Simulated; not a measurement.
# MgIn26P26: results and run times by method

The system is a supercell of composition MgIn26P26 with a charge of −1 per cell. A run at the HSE06 level (53 atoms, 1×1×1 shifted k mesh) took 93 s, on one NVIDIA H100 GPU and 2 threads of an AMD EPYC 7R13 (Zen 3), building on an earlier run. Every run below took under five minutes.

Cell: 53 atoms, edges of 12.533 Å, angles of 60°, 26.27 Å³ per atom. Single points with forces, run with an electronic-structure code. Settings: spin-polarised; total moment held. Hardware for each run: one NVIDIA H100 GPU and 2 threads of an AMD EPYC 7R13 (Zen 3).
- r²SCAN (plane waves to 500 eV with PAW (an earlier set); 2×2×2 shifted mesh): 14 s; no gap, largest force 0.192 eV/Å, net moment 1.00 μB
- HSE06 (plane waves to 420 eV with PAW (an earlier set); 1×1×1 shifted mesh; started from an earlier run; also populations, field gradients and analysis of states): 93 s; largest force 0.489 eV/Å

No ratio is drawn from the two times, since the runs differ in settings. At one k point in this cell, the results of HSE06 may be off.

Each time is the wall time of a single run on a shared host, where other jobs can slow it. Other jobs may have used the GPU too. The times of the program are those of a development build of December 2026. With spin, its times can include a search for a lower state. The results hold for the settings shown, and need not be converged.
